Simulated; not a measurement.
# What HSE06 and B2GP-PLYP cost for C3H10BN

C3H10BN (SMILES BN(C)CC) has 15 atoms, and is taken here as neutral and with spin multiplicity 3, which need not be its ground state. A run at the B2GP-PLYP/cc-pVDZ level (120 basis functions) took 11 s, on 4 threads of an Intel Xeon at 2.5 GHz.

Neighbour distances include: C–N 1.45 Å, B–N 1.39 Å, C–C 1.51 Å, C–H 1.09 to 1.10 Å. Single points with forces, run with an electronic-structure code. Settings: unrestricted. Each run used 4 threads of an Intel Xeon at 2.5 GHz.
- HSE06 (def2-mTZVPP, 150 functions): 9.5 s; energy −199.56676 hartree, dipole 6.55 D
- B2GP-PLYP (cc-pVDZ, 120 functions; 5 frozen orbitals; density fitting): 11 s; energy −199.47191 hartree

No ratio is drawn from the two times, since the runs differ in settings.

The B2GP-PLYP/cc-pVDZ run was launched with `dft run in.yaml --threads 4 --pin off --events-out ev --progress --plain --max-ram 10444MiB`.

Each time is the wall time of a single run on a host shared with other jobs, which makes it rough. The program was a development build of December 2026, and later builds may differ in speed. Unless noted, its times include a search for a lower state from other starts. The results hold for the settings shown, and need not be converged.
